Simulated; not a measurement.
# The cost of calculations on C5H5FN2O

C5H5FN2O (SMILES Cc1nc(F)ncc1O) has 14 atoms, and is taken here as neutral and with spin multiplicity 1. A run at the CCSD(T)/def2-SVP level (151 basis functions) needed 66 s, on 4 threads of an Arm Neoverse V1. Every run below took under five minutes.

Neighbour distances include: C–F 1.33 Å, C–O 1.36 Å, C–N 1.32 to 1.34 Å, C–C 1.39 to 1.50 Å. Single points, computed with an electronic-structure code. Each one ran with 4 threads of an Arm Neoverse V1.

| Method | Basis | Energy (hartree) | Correlation energy (hartree) | Wall time | Notes |
| --- | --- | --- | --- | --- | --- |
| MP2 | def2-TZVPP (349 functions) | −477.29955 | −1.66193 | 14 s | 9 frozen orbitals |
| CCSD(T) | def2-SVP (151 functions) | −476.50285 | −1.42096 | 66 s | 9 frozen orbitals |

No cost ratio is given, since the runs differ in settings.

Another geometry was used too. Neighbour distances include: C–F 1.33 Å, C–O 1.35 Å, C–N 1.31 to 1.33 Å, C–C 1.39 to 1.49 Å. Single point, run with an electronic-structure code. Settings: def2-SVP (151 functions); no search from other starts. r²SCAN-D4 took 2.7 s on 4 threads of an Arm Neoverse V1. Result: energy −477.51318 hartree.

The CCSD(T)/def2-SVP run was launched with `dft run input.yaml --threads 4 --pin off --max-ram 7830MiB --events-out events.jsonl --progress --plain --runs-dir runs`.

Times are wall-clock times, each measured once on a shared host, where other jobs can slow it. The program was a development build of December 2026, and later builds may differ in speed. Unless noted, its times include a search for a lower state from other starts. Results belong to these settings; their convergence is not shown here.
